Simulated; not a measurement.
What PBE and r²SCAN cost for Na3TaO4

The system is a crystal of composition Na3TaO4. A run at the r²SCAN level (8 atoms, 6×6×8 k mesh) needed 14 s, on 1 thread of an Intel Xeon 6975P-C (Granite Rapids). Every run below took under five minutes.

Cell: 8 atoms, space group Cmmm, edges of 5.743, 5.743 and 3.167 Å, angles of 90°, 90° and 108.6°, 12.38 Å³ per atom. Single points with forces and stress, computed with an electronic-structure code. Settings: a 6×6×8 k mesh; no spin polarisation. Each run used 1 thread of an Intel Xeon 6975P-C (Granite Rapids).

Method  Basis        Gap (eV)  Pressure (GPa)  Largest force (eV/Å)  Wall time  Notes
PBE     PAW, 420 eV  2.29      0.0             0.003                 92 s       also bands on a path, DOS, Bader charges, populations and fields on a grid
r²SCAN  PAW, 500 eV  2.71      −4.3            0.334                 14 s

No ratio is drawn from the two times, since the runs differ in settings.

The r²SCAN run was launched with:
    dft run input.yaml --threads 1 --pin off --max-ram 2560MiB --backend cpu --events-out ev --progress --plain --runs-dir out

Times are wall-clock times, each measured once on a shared host, where other jobs can slow it. The times of the program are those of a development build of December 2026. Gaps are read on the k mesh, which can miss the band edges. The results hold for the settings shown, and need not be converged.
